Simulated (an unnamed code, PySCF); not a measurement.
# What r²SCAN and CCSD(T) cost for CH11BO2Si3

CH11BO2Si3 (SMILES COB[SiH2]O[SiH2][SiH3]) has 18 atoms, and is taken here as neutral and with spin multiplicity 1. A run at the CCSD(T)/def2-SVP level (165 basis functions) finished in 35 s in the unnamed code, on 4 threads of an Arm Neoverse V2.

Neighbour distances include: Si–Si 2.36 Å, Si–O 1.66 to 1.67 Å, B–Si 2.03 Å, C–O 1.42 Å. Single points, run with the unnamed code. Hardware for each run: 4 threads of an Arm Neoverse V2.
- MP2 (def2-TZVPP, 404 functions; 19 frozen orbitals): 11 s; energy −1086.82724 hartree, correlation energy −1.11709 hartree
- CCSD(T) (def2-SVP, 165 functions; 19 frozen orbitals): 35 s; energy −1086.14527 hartree, correlation energy −1.00755 hartree

No cost ratio is given, since the runs differ in settings.

Another geometry was used too. Neighbour distances include: Si–Si 2.30 Å, Si–O 1.62 to 1.63 Å, B–Si 1.96 Å, C–O 1.41 Å. NMR calculation with field gradients, run with PySCF 2.14.0 (with in-house routines). Settings: pcSseg-1 (195 functions); density fitting; PBE0. Result: mean C shielding 119.0 ppm, mean H shielding 27.03 ppm, HOMO–LUMO gap 6.26 eV.

Neighbour distances include: Si–Si 2.30 Å, Si–O 1.62 to 1.63 Å, B–Si 1.96 Å, C–O 1.41 Å. Single point, computed with the unnamed code. Settings: def2-SVP (165 functions); no search from other starts. r²SCAN-D4 took 2.1 s on 4 threads of an Arm Neoverse V2. Result: energy −1087.93306 hartree.

The CCSD(T)/def2-SVP run was launched with `dft run input.yaml --threads 4 --pin off --max-ram 7830MiB --events-out events.jsonl --progress --plain --runs-dir runs`.

Times are wall-clock times, each measured once on a host shared with other jobs, which makes it rough. The times of the unnamed code are those of a development build of December 2026. Unless noted, its times include a search for a lower state from other starts. The results hold for the settings shown, and need not be converged.
